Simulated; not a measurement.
# How long does r²SCAN take for CH5KSSn?

CH5KSSn has 9 atoms, and is taken here as neutral and with spin multiplicity 1. A run at the r²SCAN-D4/def2-SVP level (107 basis functions) took 8.4 s, on 2 threads of an Intel Xeon at 2.5 GHz (Skylake/Cascade Lake). Every run below took under ten seconds.

Neighbour distances include: Sn–S 2.43 Å, Sn–C 2.26 Å, K–H 1.79 Å, S–H 1.32 Å. No bond of normal length joins CH4SSn and KH, which come within 2.00 Å. Single points, run with an electronic-structure code. Each run used 2 threads of an Intel Xeon at 2.5 GHz (Skylake/Cascade Lake).

| Method | Basis | Energy (hartree) | Wall time | Notes |
| --- | --- | --- | --- | --- |
| r²SCAN-D4 | def2-SVP (107 functions) | −1253.23802 | 8.4 s | no search from other starts; core potential |
| HF | STO-3G (59 functions) | −6989.75917 | 3.6 s |  |

No cost ratio is given, since the runs differ in settings.

The r²SCAN-D4/def2-SVP run was launched with `dft run input.yaml --threads 2 --pin off --max-ram 4350MiB --events-out events.jsonl --progress --plain --runs-dir runs`.

Times are wall-clock times, each measured once on a host shared with other jobs, which makes it rough. The program was a development build of December 2026, and later builds may differ in speed. Unless noted, its times include a search for a lower state from other starts. Results belong to these settings; their convergence is not shown here.
